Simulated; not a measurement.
# SiPH5Cl2 at 2 levels of theory: results, times and hardware

SiPH5Cl2 has 9 atoms, and is taken here as neutral and with spin multiplicity 1. A geometry optimisation at the B3LYP-D4/def2-SVP level (97 basis functions) finished in 20 s, on 2 threads of an Arm Neoverse V2. Every run below took under a minute.

Neighbour distances at the start: Si–Cl 2.07 Å, P–H 1.42 Å, Si–H 1.46 to 1.48 Å. No bond of normal length joins SiH2Cl2 and PH3, which come within 1.87 Å. Geometry optimisation, computed with an electronic-structure code. Settings: def2-SVP (97 functions). B3LYP-D4 took 20 s on 2 threads of an Arm Neoverse V2. Result: energy −1553.91854 hartree, dipole 1.79 D.

Neighbour distances at the start: Si–Cl 2.05 to 2.06 Å, P–H 1.42 to 1.43 Å, Si–H 1.47 to 1.48 Å. No bond of normal length joins SiH2Cl2 and PH3, which come within 1.87 Å. Geometry optimisation, computed with an electronic-structure code. Settings: def2-SVP (97 functions). PBE0 took 56 s on 2 threads of an Arm Neoverse V2. Result: energy −1553.27633 hartree, dipole 0.85 D.

The B3LYP-D4 run was launched with `dft run input.yaml --threads 2 --pin off --max-ram 3072MiB --backend cpu --events-out ev --progress --plain --runs-dir out`.

Each time is the wall time of a single run on a shared host, where other jobs can slow it. The times of the program are those of a development build of December 2026. Unless noted, its times include a search for a lower state from other starts. The results hold for the settings shown, and need not be converged.
